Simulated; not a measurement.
# What r²SCAN and CCSD(T) cost for CH2AlBSb

CH2AlBSb has 6 atoms, and is taken here as neutral and with spin multiplicity 2. A run at the CCSD(T)/def2-SVP level (82 basis functions) took 99 s, on 1 thread of an AMD EPYC (Zen 3). Every run below took under five minutes.

Neighbour distances include: Al–Sb 2.59 Å, B–Sb 2.34 Å, Al–C 1.89 Å, Al–B 2.28 Å. Single points, computed with an electronic-structure code. Settings: unrestricted; core potential. Each one ran with 1 thread of an AMD EPYC (Zen 3).
- PBE0 (def2-TZVPD, 191 functions; also forces): 50 s; energy −546.63313 hartree, dipole 1.99 D
- MP2 (def2-TZVPP, 182 functions; 11 frozen orbitals): 2.9 min; energy −545.51377 hartree, correlation energy −0.64643 hartree
- CCSD(T) (def2-SVP, 82 functions; 11 frozen orbitals): 99 s; energy −545.13515 hartree, correlation energy −0.42868 hartree

No ratio to PBE0/def2-TZVPD is drawn for MP2/def2-TZVPP or CCSD(T)/def2-SVP, since the runs differ in settings. ⟨S²⟩ of the unrestricted determinant reaches 1.26, against 0.75 for a pure spin state. The T1 diagnostic reaches 0.047, so coupled cluster is less dependable here than usual.

Another geometry was used too. Neighbour distances include: Al–Sb 2.63 Å, B–Sb 2.22 Å, Al–C 1.89 Å, Al–B 2.52 Å. Single point, run with an electronic-structure code. Settings: def2-SVP (82 functions); unrestricted; no search from other starts; core potential. r²SCAN-D4 took 14 s on 1 thread of an AMD EPYC (Zen 3). Result: energy −546.68078 hartree.

The CCSD(T)/def2-SVP run was launched with `dft run input.yaml --threads 1 --pin off --max-ram 2610MiB --events-out events.jsonl --progress --plain --runs-dir runs`.

Times are wall-clock times, each measured once on a shared host, where other jobs can slow it. The program was a development build of December 2026, and later builds may differ in speed. Unless noted, its times include a search for a lower state from other starts. The results hold for the settings shown, and need not be converged.
